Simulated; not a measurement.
What PBE and RPA@PBE cost for C11H13OTi

C11H13OTi has 26 atoms, and is taken here as neutral and with spin multiplicity 2. A run at the RPA@PBE/def2-TZVP level (495 basis functions) needed 13 s, on one NVIDIA H100 GPU and 2 threads of an AMD EPYC 7R13 (Zen 3), building on an earlier run. Every run below took under a minute.

Neighbour distances include: Ti–O 1.83 Å, Ti–C 2.36 to 2.43 Å, C–O 1.38 Å, C–C 1.42 Å. Single points, run with an electronic-structure code. Settings: def2-TZVP (495 functions); unrestricted; no search from other starts; started from an earlier run. Each run used one NVIDIA H100 GPU and 2 threads of an AMD EPYC 7R13 (Zen 3).

Method     Energy (hartree)  Correlation energy (hartree)  Dipole (D)  Wall time  Notes
PBE-D4     −1351.12151       –                             –           9.0 s      density fitting
r²SCAN-D4  −1351.65339       –                             0.66        12 s       density fitting; also forces
PBE0-D4    −1351.18082       –                             –           12 s       density fitting
MP2        −1350.00533       −2.36955                      –           9.0 s      17 frozen orbitals
RPA@PBE    −1351.18874       −3.73207                      –           13 s       17 frozen orbitals

No ratio to PBE-D4 is drawn for the higher levels, because of different settings or a start from an earlier run.

The RPA@PBE run was launched with:
    dft run in.yaml --threads 2 --pin off --events-out ev --progress --plain --max-ram 32768MiB --backend cuda --devices 0, --max-vram 18GiB

Each time is the wall time of a single run on a shared host, where other jobs can slow it. Other jobs may have used the GPU too. The times of the program are those of a development build of December 2026. Results belong to these settings; their convergence is not shown here.
